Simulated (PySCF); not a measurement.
# The cost of calculations on C3H10B

C3H10B (SMILES C[BH2-]CC) has 14 atoms, and is taken here with a charge of −1 and with spin multiplicity 1. A run at the MP2/def2-SVPD level (160 basis functions) finished in 3.8 min in PySCF, on 1 thread of an Intel Xeon at 2.5 GHz (Skylake/Cascade Lake).

Neighbour distances: C–C 1.53 Å, B–C 1.65 to 1.66 Å, C–H 1.09 to 1.10 Å, B–H 1.23 Å. Single points with forces, run with PySCF 2.14.0. Each one ran with 1 thread of an Intel Xeon at 2.5 GHz (Skylake/Cascade Lake).

| Method | Basis | Energy (hartree) | Correlation energy (hartree) | HOMO–LUMO gap (eV) | Wall time | Notes |
| --- | --- | --- | --- | --- | --- | --- |
| BLYP | STO-3G (30 functions) | −143.26434 | – | 12.68 | 27 s |  |
| r²SCAN | 6-31G* (76 functions) | −145.08342 | – | 7.75 | 93 s |  |
| HF | 3-21G (56 functions) | −143.29034 | – | 16.87 | 4.8 s |  |
| B3LYP | 6-31G* (76 functions) | −145.20208 | – | 8.67 | 61 s |  |
| PBE0 | def2-SVP (106 functions) | −144.90686 | – | 8.10 | 1.7 min |  |
| MP2 | def2-SVPD (160 functions) | −144.59136 | −0.59390 | – | 3.8 min | 4 frozen orbitals |

At the same numerical settings on the same kind of machine, B3LYP/6-31G* took about 0.66 times as long as r²SCAN/6-31G*. A ratio under one can come from fewer iterations or a quieter host. No ratio to r²SCAN/6-31G* is drawn for PBE0/def2-SVP or MP2/def2-SVPD, since the runs differ in settings. The highest filled level lies above zero in at least one run, where the extra charge is then held only by the finite basis.

The MP2/def2-SVPD run was launched with `OMP_NUM_THREADS=1 python run.py`.

Times are wall-clock times, each measured once on a host shared with other jobs, which makes it rough. The results hold for the settings shown, and need not be converged.
